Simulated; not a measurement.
The cost of calculations on C4H2BrN3

C4H2BrN3 (SMILES N#Cn1nccc1Br) has 10 atoms, and is taken here as neutral and with spin multiplicity 1. A run at the r²SCAN-D4/def2-SVP level (140 basis functions) finished in 3.6 s, on 2 threads of an Arm Neoverse V2. Every run below took under ten seconds.

Neighbour distances include: C–Br 1.87 Å, N–N 1.34 Å, C–N 1.14 to 1.37 Å, C–C 1.37 to 1.41 Å. Single points, computed with an electronic-structure code. Each one ran with 2 threads of an Arm Neoverse V2.

Method     Basis                     Energy (hartree)  HOMO–LUMO gap (eV)  Wall time  Notes
r²SCAN-D4  def2-SVP (140 functions)  −2891.23762       4.81                3.6 s      no search from other starts
HF         STO-3G (55 functions)     −2856.59319       –                   0.34 s

No ratio is drawn from the two times, since the runs differ in settings.

The r²SCAN-D4/def2-SVP run was launched with:
    dft run input.yaml --threads 2 --pin off --max-ram 5220MiB --events-out events.jsonl --progress --plain --runs-dir runs

Each time is the wall time of a single run on a shared host, where other jobs can slow it. The program was a development build of December 2026, and later builds may differ in speed. Unless noted, its times include a search for a lower state from other starts. Results belong to these settings; their convergence is not shown here.
